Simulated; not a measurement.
# Timings for C3H3CaLi: HF and r²SCAN

C3H3CaLi has 8 atoms, and is taken here as neutral and with spin multiplicity 1. A run at the r²SCAN-D4/def2-SVP level (90 basis functions) took 1.4 s, on 2 threads of an Intel Xeon Platinum 8488C (Sapphire Rapids). Every run below took under ten seconds.

Neighbour distances include: Ca–C 2.50 to 2.84 Å, Li–Ca 2.63 Å, C–C 1.25 to 1.36 Å, Li–C 2.14 Å. Single points, computed with an electronic-structure code. Hardware for each run: 2 threads of an Intel Xeon Platinum 8488C (Sapphire Rapids).

| Method | Basis | Energy (hartree) | Wall time | Notes |
| --- | --- | --- | --- | --- |
| r²SCAN-D4 | def2-SVP (90 functions) | −800.84902 | 1.4 s | no search from other starts |
| HF | STO-3G (36 functions) | −791.15389 | 0.16 s |  |

No cost ratio is given, since the runs differ in settings.

The r²SCAN-D4/def2-SVP run was launched with `dft run input.yaml --threads 2 --pin off --max-ram 4350MiB --events-out events.jsonl --progress --plain --runs-dir runs`.

Times are wall-clock times, each measured once on a shared host, where other jobs can slow it. The program was a development build of December 2026, and later builds may differ in speed. Unless noted, its times include a search for a lower state from other starts. Results belong to these settings; their convergence is not shown here.
